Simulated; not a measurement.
# Timings for CH4BNS: PBE, CCSD(T) and more

CH4BNS has 8 atoms, and is taken here as neutral and with spin multiplicity 1. A run at the CCSD(T)/def2-TZVPP level (191 basis functions) finished in 41 s, on 2 threads of an Arm Neoverse V2. Every run below took under a minute.

Neighbour distances include: C–S 1.66 Å, B–S 2.10 Å, C–N 1.31 Å, B–C 1.53 Å. Single points, run with an electronic-structure code. Settings: def2-TZVPP (191 functions). Each run used 2 threads of an Arm Neoverse V2.
- PBE-D4: 2.2 s; energy −518.03577 hartree
- r²SCAN-D4: 3.4 s; energy −518.26068 hartree
- B3LYP-D4: 2.3 s; energy −518.39080 hartree
- PBE0-D4: 2.1 s; energy −518.07576 hartree, HOMO–LUMO gap 5.99 eV
- ωB97M-V: 7.0 s; energy −518.28026 hartree
- CCSD(T) (8 frozen orbitals): 41 s; energy −517.61507 hartree, correlation energy −0.71341 hartree

On like hardware and at like settings, r²SCAN-D4 took about 1.6 times as long as PBE-D4, ωB97M-V about 3.2 times and CCSD(T) about 19 times.

The CCSD(T) run was launched with `dft run in.yaml --threads 2 --pin off --events-out ev --progress --plain --max-ram 4352MiB`.

Times are wall-clock times, each measured once on a host shared with other jobs, which makes it rough. The program was a development build of December 2026, and later builds may differ in speed. Unless noted, its times include a search for a lower state from other starts. The results hold for the settings shown, and need not be converged.
